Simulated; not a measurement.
# How long does r²SCAN take for NaMoO2?

The system is a crystal of composition NaMoO2. A relaxation of cell and atoms at the r²SCAN level (4 atoms, 12×12×12 k mesh) needed 4.8 min, on 1 thread of an Arm Neoverse V1.

Starting cell: 4 atoms, space group R-3m, edges of 5.543 Å, angles of 33.9°, 11.82 Å³ per atom. Relaxations of cell and atoms, run with an electronic-structure code. Settings: a 12×12×12 k mesh. Each one ran with 1 thread of an Arm Neoverse V1.

| Method | Basis | Relaxed volume (Å³/atom) | Gap (eV) | Net moment (μB) | Wall time | Notes |
| --- | --- | --- | --- | --- | --- | --- |
| PBE | PAW, 420 eV | 10.57 | none | – | 2.3 min | no spin polarisation |
| r²SCAN | PAW, 500 eV | 11.86 | 1.00 | 3.00 | 4.8 min | spin-polarised; also populations |

No cost ratio is given, since the runs differ in settings.

The r²SCAN run was launched with `dft run input.yaml --threads 1 --pin off --max-ram 2560MiB --backend cpu --events-out ev --progress --plain --runs-dir out`.

Each time is the wall time of a single run on a host shared with other jobs, which makes it rough. The times of the program are those of a development build of December 2026. With spin, its times can include a search for a lower state. Gaps are read on the k mesh, which can miss the band edges. Some runs may not have reached the lowest state. Results belong to these settings; their convergence is not shown here.
